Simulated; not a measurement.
# Timings for C2H2NS: PBE, CCSD(T) and more

C2H2NS has 6 atoms, and is taken here with a charge of −1 and with spin multiplicity 1. A run at the CCSD(T)/def2-TZVPPD level (196 basis functions) took 27 s, on 2 threads of an Arm Neoverse V1.

Neighbour distances: C–S 1.82 Å, C–N 1.15 Å, C–C 1.45 Å, C–H 1.10 Å. Single points, computed with an electronic-structure code. Settings: def2-TZVPPD (196 functions). Hardware for each run: 2 threads of an Arm Neoverse V1.
- PBE-D4: 2.5 s; energy −530.12502 hartree
- r²SCAN-D4: 6.0 s; energy −530.34765 hartree
- B3LYP-D4: 4.1 s; energy −530.48295 hartree
- PBE0-D4: 3.6 s; energy −530.15775 hartree, HOMO–LUMO gap 4.46 eV
- ωB97M-V: 12 s; energy −530.38880 hartree
- CCSD(T) (8 frozen orbitals): 27 s; energy −529.70933 hartree, correlation energy −0.74832 hartree

On like hardware and at like settings, r²SCAN-D4 took about 2.4 times as long as PBE-D4, ωB97M-V about 4.6 times and CCSD(T) about 11 times.

The CCSD(T) run was launched with `dft run in.yaml --threads 2 --pin off --events-out ev --progress --plain --max-ram 4352MiB`.

Each time is the wall time of a single run on a shared host, where other jobs can slow it. The times of the program are those of a development build of December 2026. Unless noted, its times include a search for a lower state from other starts. Results belong to these settings; their convergence is not shown here.
